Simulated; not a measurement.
# C2H6F3InSe: results and run times by method

C2H6F3InSe has 13 atoms, and is taken here as neutral and with spin multiplicity 3, which need not be its ground state. A run at the PBE0-D4/def2-TZVP level (289 basis functions) finished in 59 s, on 4 threads of an Arm Neoverse V1. Every run below took under a minute.

Neighbour distances: In–Se 2.75 Å, In–F 1.96 to 1.99 Å, C–Se 1.97 Å, C–H 1.10 Å. Single points, computed with an electronic-structure code. Settings: def2-TZVP (289 functions); unrestricted; no search from other starts; core potential. Each run used 4 threads of an Arm Neoverse V1.
- PBE-D4 (started from an earlier run): 13 s; energy −2970.42265 hartree
- r²SCAN-D4 (started from an earlier run): 32 s; energy −2971.04753 hartree
- PBE0-D4: 59 s; energy −2970.48191 hartree

No ratio to PBE-D4 is drawn for r²SCAN-D4 or PBE0-D4, because of different settings or a start from an earlier run.

The PBE0-D4 run was launched with `dft run in.yaml --threads 4 --pin off --events-out ev --progress --plain --max-ram 4787MiB`.

Each time is the wall time of a single run on a shared host, where other jobs can slow it. The times of the program are those of a development build of December 2026. Results belong to these settings; their convergence is not shown here.
